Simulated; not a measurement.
# What PBE and CCSDT(Q) cost for ZnS

ZnS has 2 atoms, and is taken here with a charge of +1 and with spin multiplicity 2. A run at the CCSDT(Q)/def2-TZVPP level (106 basis functions) needed 3.9 min, on one NVIDIA H100 GPU and 2 threads of an AMD EPYC 7R13 (Zen 3). Every run below took under five minutes.

Neighbour distances: Zn–S 2.06 Å. Single points, run with an electronic-structure code. Settings: unrestricted.

| Method | Basis | Energy (hartree) | Correlation energy (hartree) | Wall time | Hardware | Notes |
| --- | --- | --- | --- | --- | --- | --- |
| PBE | def2-TZVPP (106 functions) | −2176.80780 | – | 19 s | 1 × NVIDIA H100 + 2 threads, AMD EPYC 7R13 (Zen 3) |  |
| r²SCAN | def2-TZVPP (106 functions) | −2177.20006 | – | 13 s | 1 × NVIDIA H100 + 2 threads, AMD EPYC 7R13 (Zen 3) | also forces |
| HF | def2-TZVPP (106 functions) | −2175.04701 | – | 3.5 s | 1 thread, AMD EPYC 7R13 (Zen 3) |  |
| B3LYP | def2-TZVPP (106 functions) | −2177.31142 | – | 7.5 s | 1 × NVIDIA H100 + 2 threads, AMD EPYC 7R13 (Zen 3) |  |
| ωB97M-V | def2-TZVPP (106 functions) | −2177.12817 | – | 7.5 s | 1 × NVIDIA H100 + 2 threads, AMD EPYC 7R13 (Zen 3) | also forces |
| ωB97X-V | def2-TZVPP (106 functions) | −2177.00963 | – | 2.9 s | 1 × NVIDIA H100 + 2 threads, AMD EPYC 7R13 (Zen 3) |  |
| B2PLYP | def2-TZVPP (106 functions) | −2176.84166 | – | 9.5 s | 1 × NVIDIA H100 + 2 threads, AMD EPYC 7R13 (Zen 3) | 14 frozen orbitals |
| RPA@PBE | def2-TZVPP (106 functions) | −2175.84020 | −0.84209 | 8.5 s | 1 × NVIDIA H100 + 2 threads, AMD EPYC 7R13 (Zen 3) | 14 frozen orbitals |
| CCSD(T) | def2-TZVPP (106 functions) | −2175.65117 | −0.60414 | 16 s | 1 × NVIDIA H100 + 2 threads, AMD EPYC 7R13 (Zen 3) | 14 frozen orbitals |
| CCSD(T) | def2-QZVPP (170 functions) | −2175.74991 | −0.64948 | 40 s | 1 × NVIDIA H100 + 2 threads, AMD EPYC 7R13 (Zen 3) | 14 frozen orbitals |
| CCSDT(Q) | def2-TZVPP (106 functions) | −2175.65188 | −0.60484 | 3.9 min | 1 × NVIDIA H100 + 2 threads, AMD EPYC 7R13 (Zen 3) | 14 frozen orbitals |

No ratio to PBE/def2-TZVPP is drawn for the higher levels, because of different settings or searches for a lower state. CCSDT(Q)/def2-TZVPP lies 0.71 millihartree below CCSD(T)/def2-TZVPP.

The CCSDT(Q)/def2-TZVPP run was launched with `dft run in.yaml --threads 2 --pin off --events-out ev --progress --plain --max-ram 24576MiB --backend cuda --devices 0, --max-vram 18GiB`.

Times are wall-clock times, each measured once on a shared host, where other jobs can slow it. Other jobs may have used the GPU too. The times of the program are those of a development build of December 2026. Unless noted, its times include a search for a lower state from other starts. The results hold for the settings shown, and need not be converged.
